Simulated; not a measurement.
# CrO at 11 levels of theory: results, times and hardware

CrO has 2 atoms, and is taken here with a charge of +1 and with spin multiplicity 6, which need not be its ground state. A run at the CCSDTQ/def2-SVP level (45 basis functions) took 3.5 min, on one NVIDIA H100 GPU and 2 threads of an AMD EPYC 7R13 (Zen 3). Every run below took under five minutes.

Neighbour distances: Cr–O 1.57 Å. Single points, run with an electronic-structure code. Settings: def2-SVP (45 functions).

| Method | Energy (hartree) | Correlation energy (hartree) | Wall time | Hardware | Notes |
| --- | --- | --- | --- | --- | --- |
| PBE | −1118.74511 | – | 8.5 s | 1 thread, AMD EPYC 7R13 (Zen 3) | unrestricted |
| r²SCAN | −1119.00466 | – | 15 s | 1 thread, AMD EPYC 7R13 (Zen 3) | unrestricted |
| HF | −1117.62965 | – | 1.7 s | 1 thread, AMD EPYC 7R13 (Zen 3) | unrestricted |
| B3LYP | −1119.07456 | – | 2.4 s | 1 thread, AMD EPYC 7R13 (Zen 3) | unrestricted |
| PBE0 | −1118.77162 | – | 2.5 s | 1 thread, AMD EPYC 7R13 (Zen 3) | unrestricted |
| ωB97M-V | −1118.96970 | – | 10 s | 1 thread, AMD EPYC 7R13 (Zen 3) | unrestricted |
| PBE-QIDH | −1118.49396 | – | 3.5 s | 1 thread, AMD EPYC 7R13 (Zen 3) | 10 frozen orbitals; unrestricted |
| RPA@PBE | −1117.96475 | −0.38991 | 11 s | 1 thread, AMD EPYC 7R13 (Zen 3) | 10 frozen orbitals; unrestricted |
| CCSD(T) | −1117.85673 | −0.22708 | 13 s | 1 thread, AMD EPYC 7R13 (Zen 3) | 10 frozen orbitals; unrestricted |
| CCSDT(Q) | −1117.86067 | −0.23102 | 36 s | 1 thread, AMD EPYC 7R13 (Zen 3) | 10 frozen orbitals; unrestricted |
| CCSDTQ | −1117.85919 | −0.23681 | 3.5 min | 1 × NVIDIA H100 + 2 threads, AMD EPYC 7R13 (Zen 3) | 10 frozen orbitals; restricted open-shell |

No ratio to PBE is drawn for the higher levels, because of different hardware or settings or searches for a lower state. CCSDT(Q) lies 3.94 millihartree below CCSD(T).

The CCSDTQ run was launched with `dft run in.yaml --threads 2 --pin off --events-out ev --progress --plain --max-ram 24576MiB --backend cuda --devices 0, --max-vram 18GiB`.

Each time is the wall time of a single run on a host shared with other jobs, which makes it rough. Other jobs may have used the GPU too. The program was a development build of December 2026, and later builds may differ in speed. Unless noted, its times include a search for a lower state from other starts. The results hold for the settings shown, and need not be converged.
